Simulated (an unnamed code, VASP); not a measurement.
# Zn8Si16S8 at 2 levels of theory: results, times and hardware

The system is an interface cell of composition Zn8Si16S8. A run at the HSE06 level (32 atoms, 4×3×1 k mesh) needed 6.5 min in the unnamed code, on 7 threads of an Arm Neoverse V2.

Cell: 32 atoms, edges of 3.787, 5.356 and 30.671 Å, angles of 90°. Single point with forces, populations and analysis of states, run with the unnamed code. Settings: plane waves to 420 eV with PAW; a 4×3×1 k mesh; no spin polarisation. HSE06 took 6.5 min on 7 threads of an Arm Neoverse V2. Result: gap 1.38 eV, largest force 0.262 eV/Å.

Another structure of this composition: 32 atoms, edges of 3.783, 5.349 and 30.234 Å, angles of 90°. Single point with forces and stress, computed with VASP 6.6.1. Settings: plane waves to 400 eV with PAW (S, Si, Zn); an 8×6×1 k mesh; no spin polarisation; LDA with 1 MPI rank on an AMD EPYC (Zen 5). Result: gap 0.65 eV, largest force 0.021 eV/Å.

Each time is the wall time of a single run on a host shared with other jobs, which makes it rough. The unnamed code was a development build of December 2026, and later builds may differ in speed. Gaps lie between the cell's highest filled and lowest empty level on the k mesh. The results hold for the settings shown, and need not be converged.
